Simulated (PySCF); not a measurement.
# C2H8Ge2N2 at 2 levels of theory: results, times and hardware

C2H8Ge2N2 (SMILES N#C[CH2][GeH2][NH][GeH3]) has 14 atoms, and is taken here as neutral and with spin multiplicity 1. An NMR calculation at the PBE0/pcSseg-1 level (190 basis functions) finished in 31 s in PySCF, on 1 thread of an Arm Neoverse V2. Every run below took under a minute.

Neighbour distances include: Ge–N 1.80 to 1.84 Å, Ge–C 2.02 Å, C–N 1.15 Å, C–C 1.42 Å. NMR calculations with field gradients, computed with PySCF 2.14.0 (with in-house routines). Settings: density fitting. Each one ran with 1 thread of an Arm Neoverse V2.
- CAM-B3LYP (STO-3G, 64 functions): 8.2 s; mean C shielding 187.0 ppm, mean H shielding 32.04 ppm, HOMO–LUMO gap 10.27 eV
- PBE0 (pcSseg-1, 190 functions): 31 s; mean C shielding 121.1 ppm, mean H shielding 28.30 ppm, HOMO–LUMO gap 7.29 eV

No cost ratio is given, since the runs differ in settings.

Times are wall-clock times, each measured once on a host shared with other jobs, which makes it rough. The results hold for the settings shown, and need not be converged.
